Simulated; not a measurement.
# Timings for In31BiO48: r²SCAN and HSE06

The system is a supercell of composition In31BiO48. A run at the HSE06 level (80 atoms, 1×1×1 shifted k mesh) took 43 s, on one NVIDIA H100 GPU and 4 threads of an AMD EPYC 7R13 (Zen 3). Every run below took under a minute.

Cell: 80 atoms, edges of 10.161 Å, angles of 90°, 13.12 Å³ per atom. Single points with forces, populations, fields on a grid and analysis of states, computed with an electronic-structure code. Settings: a 1×1×1 shifted k mesh; no spin polarisation; symmetry off. Each one ran with one NVIDIA H100 GPU and 4 threads of an AMD EPYC 7R13 (Zen 3).

| Method | Basis | Gap (eV) | Largest force (eV/Å) | Wall time |
| --- | --- | --- | --- | --- |
| r²SCAN | PAW, 500 eV | 1.67 | 0.142 | 8.2 s |
| HSE06 | PAW, 420 eV | 2.37 | 0.154 | 43 s |

No ratio is drawn from the two times, since the runs differ in settings.

The HSE06 run was launched with `dft run in.yaml --threads 4 --pin off --max-ram 42750MiB --runs-dir r --events-out ev --progress --plain --backend cuda --devices 0, --max-vram 37GiB`.

Each time is the wall time of a single run on a host shared with other jobs, which makes it rough. Other jobs may have used the GPU too. The program was a development build of December 2026, and later builds may differ in speed. Gaps lie between the cell's highest filled and lowest empty level on the k mesh. Results belong to these settings; their convergence is not shown here.
